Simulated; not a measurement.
# The cost of calculations on C2H7B2

C2H7B2 (SMILES B[CH+]BC) has 11 atoms, and is taken here with a charge of +1 and with spin multiplicity 1. A run at the r²SCAN-D4/def2-SVP level (91 basis functions) finished in 1.5 s, on 2 threads of an Arm Neoverse V1. Every run below took under ten seconds.

Neighbour distances: B–C 1.47 to 1.56 Å, C–H 1.08 to 1.09 Å, B–H 1.17 Å. Single points, run with an electronic-structure code. Each run used 2 threads of an Arm Neoverse V1.

| Method | Basis | Energy (hartree) | Wall time | Notes |
| --- | --- | --- | --- | --- |
| r²SCAN-D4 | def2-SVP (91 functions) | −129.56504 | 1.5 s | no search from other starts |
| HF | STO-3G (27 functions) | −127.34706 | 0.10 s |  |

No cost ratio is given, since the runs differ in settings.

The r²SCAN-D4/def2-SVP run was launched with `dft run input.yaml --threads 2 --pin off --max-ram 4350MiB --events-out events.jsonl --progress --plain --runs-dir runs`.

Times are wall-clock times, each measured once on a shared host, where other jobs can slow it. The times of the program are those of a development build of December 2026. Unless noted, its times include a search for a lower state from other starts. The results hold for the settings shown, and need not be converged.
